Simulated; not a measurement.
# How long does HSE06 take for TiGa31As32?

The system is a supercell of composition TiGa31As32. A run at the HSE06 level (64 atoms, 1×1×1 shifted k mesh) needed 2.0 min, on one NVIDIA H100 GPU and 11 threads of an AMD EPYC 7R13 (Zen 3).

Cell: 64 atoms, edges of 11.320 Å, angles of 90°, 22.67 Å³ per atom. Single points with forces, populations and analysis of states, computed with an electronic-structure code. Settings: a 1×1×1 shifted k mesh; spin-polarised; symmetry off. Hardware for each run: one NVIDIA H100 GPU and 11 threads of an AMD EPYC 7R13 (Zen 3).

| Method | Basis | Gap (eV) | Largest force (eV/Å) | Net moment (μB) | Wall time |
| --- | --- | --- | --- | --- | --- |
| r²SCAN | PAW, 500 eV | 0.58 | 0.263 | 1.00 | 15 s |
| HSE06 | PAW, 420 eV | – | 0.414 | – | 2.0 min |

No cost ratio is given, since the runs differ in settings. At one k point in this cell, the results of HSE06 may be off.

The HSE06 run was launched with `dft run in.yaml --threads 11 --pin off --max-ram 161500MiB --runs-dir r --events-out ev --progress --plain --backend cuda --devices 0, --max-vram 75GiB`.

Times are wall-clock times, each measured once on a shared host, where other jobs can slow it. Other jobs may have used the GPU too. The program was a development build of December 2026, and later builds may differ in speed. With spin, its times can include a search for a lower state. Gaps lie between the cell's highest filled and lowest empty level on the k mesh. The results hold for the settings shown, and need not be converged.
